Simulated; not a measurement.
Timings for Al4Bi3P: PBE, HSE06 and more

The system is a crystal of composition Al4Bi3P. A run at the HSE06 level (8 atoms, 4×4×4 k mesh) needed 71 s, on one NVIDIA H100 GPU and 2 threads of an AMD EPYC 7R13 (Zen 3). Every run below took under five minutes.

Cell: 8 atoms, space group I-42m, edges of 7.494 Å, angles of 131.7°, 131.7° and 70.7°, 28.75 Å³ per atom. Single points with forces, stress and bands on a path, computed with an electronic-structure code. Settings: no spin polarisation.

Method  Basis        k mesh  Gap (eV)  Pressure (GPa)  Largest force (eV/Å)  Wall time  Hardware
PBE     PAW, 420 eV  6×6×6   0.29      1.3             0.073                 21 s       2 threads, AMD EPYC 7R13 (Zen 3)
r²SCAN  PAW, 500 eV  6×6×6   0.71      0.0             0.000                 22 s       2 threads, AMD EPYC 7R13 (Zen 3)
HSE06   PAW, 420 eV  4×4×4   0.87      −0.3            0.033                 71 s       1 × NVIDIA H100 + 2 threads, AMD EPYC 7R13 (Zen 3)
PBE0    PAW, 420 eV  4×4×4   1.43      −0.5            0.037                 71 s       1 × NVIDIA H100 + 2 threads, AMD EPYC 7R13 (Zen 3)

No ratio to PBE is drawn for r²SCAN, HSE06 or PBE0, since the runs differ in hardware or settings.

Starting cell: 8 atoms, space group I-42m, edges of 7.561 Å, angles of 131.7°, 131.7° and 70.8°, 29.54 Å³ per atom. Relaxation of cell and atoms, computed with an electronic-structure code. Further output: fields on a grid. Settings: plane waves to 500 eV with PAW; a 6×6×6 k mesh; no spin polarisation. r²SCAN took 98 s on 2 threads of an AMD EPYC 7R13 (Zen 3). Result: relaxed volume 28.75 Å³/atom, gap 0.71 eV.

The r²SCAN (relaxation) run was launched with:
    dft run input.yaml --threads 2 --pin off --max-ram 18432MiB --backend cpu --events-out ev --progress --plain --runs-dir out

Each time is the wall time of a single run on a shared host, where other jobs can slow it. Other jobs may have used the GPU too. The times of the program are those of a development build of December 2026. Gaps are read on the k mesh, which can miss the band edges. The results hold for the settings shown, and need not be converged.
